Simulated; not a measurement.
What PBE and r²SCAN cost for NbSbO3

The system is a crystal of composition NbSbO3. A run at the r²SCAN level (5 atoms, 12×12×4 k mesh) needed 16 s, on 1 thread of an Intel Xeon 6975P-C (Granite Rapids).

Starting cell: 5 atoms, space group P3m1, edges of 3.475, 3.475 and 7.396 Å, angles of 90°, 90° and 120°, 15.47 Å³ per atom. Relaxation of cell and atoms, run with an electronic-structure code. Settings: plane waves to 420 eV with PAW; a 12×12×4 k mesh; no spin polarisation. PBE took 72 s on 1 thread of an Intel Xeon 6975P-C (Granite Rapids). Result: relaxed volume 15.58 Å³/atom, no gap.

Another cell: 5 atoms, space group P3m1, edges of 3.495, 3.495 and 7.365 Å, angles of 90°, 90° and 120°, 15.58 Å³ per atom. Single point with forces and stress, run with an electronic-structure code. Settings: plane waves to 500 eV with PAW; a 12×12×4 k mesh; no spin polarisation. r²SCAN took 16 s on 1 thread of an Intel Xeon 6975P-C (Granite Rapids). Result: no gap, pressure −3.4 GPa, largest force 0.598 eV/Å.

The forces show that the atoms are well away from equilibrium.

The r²SCAN run was launched with:
    dft run input.yaml --threads 1 --pin off --max-ram 2560MiB --backend cpu --events-out ev --progress --plain --runs-dir out

Each time is the wall time of a single run on a host shared with other jobs, which makes it rough. The times of the program are those of a development build of December 2026. The results hold for the settings shown, and need not be converged.
